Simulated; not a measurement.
# GeSiPH at 12 levels of theory: results, times and hardware

GeSiPH has 4 atoms, and is taken here with a charge of +1 and with spin multiplicity 4, which need not be its ground state. A run at the CCSDT(Q)/cc-pVDZ level (68 basis functions) needed 3.9 min, on 1 thread of an Arm Neoverse V2. Every run below took under five minutes.

Neighbour distances: Ge–P 2.21 Å, Ge–Si 2.56 Å, Si–P 2.17 Å, Si–H 1.51 Å. Single points, run with an electronic-structure code. Each one ran with 1 thread of an Arm Neoverse V2.

| Method | Basis | Energy (hartree) | Correlation energy (hartree) | Wall time | Notes |
| --- | --- | --- | --- | --- | --- |
| BLYP | cc-pVDZ (68 functions) | −2708.09574 | – | 7.0 s | unrestricted |
| PBE | cc-pVDZ (68 functions) | −2707.41965 | – | 7.0 s | unrestricted |
| r²SCAN | cc-pVDZ (68 functions) | −2707.96796 | – | 25 s | unrestricted |
| HF | cc-pVDZ (68 functions) | −2705.24758 | – | 6.5 s | unrestricted |
| B3LYP | cc-pVDZ (68 functions) | −2708.10849 | – | 13 s | unrestricted |
| PBE0 | cc-pVDZ (68 functions) | −2707.52128 | – | 12 s | unrestricted |
| ωB97M-V | cc-pVDZ (68 functions) | −2707.87243 | – | 60 s | unrestricted |
| B2PLYP | cc-pVDZ (68 functions) | −2707.35356 | – | 12 s | 24 frozen orbitals; unrestricted |
| MP2 | STO-3G (37 functions) | −2674.65688 | −0.07422 | 3.1 s | 24 frozen orbitals; unrestricted; also forces |
| RPA@PBE | cc-pVDZ (68 functions) | −2705.64507 | −0.44404 | 13 s | 24 frozen orbitals; unrestricted |
| BCCD(T) | cc-pVDZ (68 functions) | −2705.51524 | −0.27449 | 41 s | 24 frozen orbitals; restricted open-shell |
| CCSDT(Q) | cc-pVDZ (68 functions) | −2705.51796 | −0.27721 | 3.9 min | 24 frozen orbitals; restricted open-shell |

No ratio to PBE/cc-pVDZ is drawn for the higher levels, because of different settings or searches for a lower state. ⟨S²⟩ of the unrestricted determinant reaches 3.94, against 3.75 for a pure spin state. The T1 diagnostic reaches 0.090, so coupled cluster is less dependable here than usual.

The CCSDT(Q)/cc-pVDZ run was launched with `dft run in.yaml --threads 1 --pin off --events-out ev --progress --plain --max-ram 2393MiB`.

Times are wall-clock times, each measured once on a host shared with other jobs, which makes it rough. The times of the program are those of a development build of December 2026. Unless noted, its times include a search for a lower state from other starts. The results hold for the settings shown, and need not be converged.
